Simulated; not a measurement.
# Al2NH at 11 levels of theory: results, times and hardware

Al2NH has 4 atoms, and is taken here with a charge of +1 and with spin multiplicity 4, which need not be its ground state. A run at the CCSDT(Q)/cc-pVDZ level (55 basis functions) took 2.1 min, on 1 thread of an Arm Neoverse V2.

Neighbour distances: Al–Al 2.57 Å, Al–N 1.70 Å, N–H 1.01 Å. Single points, computed with an electronic-structure code. Settings: cc-pVDZ (55 functions); unrestricted. Each run used 1 thread of an Arm Neoverse V2.

| Method | Energy (hartree) | Correlation energy (hartree) | Wall time | Notes |
| --- | --- | --- | --- | --- |
| PBE | −539.47455 | – | 12 s |  |
| revPBE | −539.69715 | – | 12 s |  |
| r²SCAN | −539.73076 | – | 24 s | also forces |
| HF | −538.54581 | – | 3.8 s |  |
| B3LYP | −539.84895 | – | 11 s |  |
| CAM-B3LYP | −539.78325 | – | 12 s |  |
| PBE0 | −539.52293 | – | 13 s | also forces |
| B2PLYP | −539.52175 | – | 16 s | 11 frozen orbitals |
| RPA@PBE | −538.90435 | −0.38692 | 18 s | 11 frozen orbitals |
| CCSD(T) | −538.78011 | −0.23431 | 26 s | 11 frozen orbitals; also forces |
| CCSDT(Q) | −538.78282 | −0.23701 | 2.1 min | 11 frozen orbitals |

No ratio to PBE is drawn for the higher levels, because of different settings or searches for a lower state. CCSDT(Q) lies 2.71 millihartree below CCSD(T).

The CCSDT(Q) run was launched with `dft run in.yaml --threads 1 --pin off --events-out ev --progress --plain --max-ram 2393MiB`.

Times are wall-clock times, each measured once on a host shared with other jobs, which makes it rough. The program was a development build of December 2026, and later builds may differ in speed. Unless noted, its times include a search for a lower state from other starts. The results hold for the settings shown, and need not be converged.
